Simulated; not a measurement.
# The cost of calculations on Ag4F3

Ag4F3 has 7 atoms, and is taken here with a charge of +1 and with spin multiplicity 1. A run at the RPA@PBE/def2-TZVP level (253 basis functions) needed 16 s, on 4 threads of an Arm Neoverse V1, building on an earlier run. Every run below took under a minute.

Neighbour distances: Ag–F 2.05 to 2.07 Å. Single points, run with an electronic-structure code. Settings: def2-TZVP (253 functions); no search from other starts; core potential; started from an earlier run. Each run used 4 threads of an Arm Neoverse V1.

| Method | Energy (hartree) | Correlation energy (hartree) | HOMO–LUMO gap (eV) | Wall time | Notes |
| --- | --- | --- | --- | --- | --- |
| PBE-D4 | −887.25685 | – | 1.42 | 4.3 s | also forces |
| r²SCAN-D4 | −887.56671 | – | 1.80 | 7.5 s |  |
| B3LYP-D4 | −887.71684 | – | 3.04 | 7.0 s |  |
| HSE06-D4 | −887.17264 | – | 2.85 | 7.0 s |  |
| PBE0-D4 | −887.18847 | – | 3.63 | 8.0 s |  |
| B2PLYP | −886.77263 | – | – | 13 s | 3 frozen orbitals |
| MP2 | −885.48503 | −2.62550 | – | 8.0 s | 3 frozen orbitals |
| RPA@PBE | −886.26519 | −3.54125 | – | 16 s | 3 frozen orbitals |

No ratio to PBE-D4 is drawn for the higher levels, since the runs differ in settings.

The RPA@PBE run was launched with `dft run in.yaml --threads 4 --pin off --events-out ev --progress --plain --max-ram 4787MiB`.

Times are wall-clock times, each measured once on a shared host, where other jobs can slow it. The program was a development build of December 2026, and later builds may differ in speed. Results belong to these settings; their convergence is not shown here.
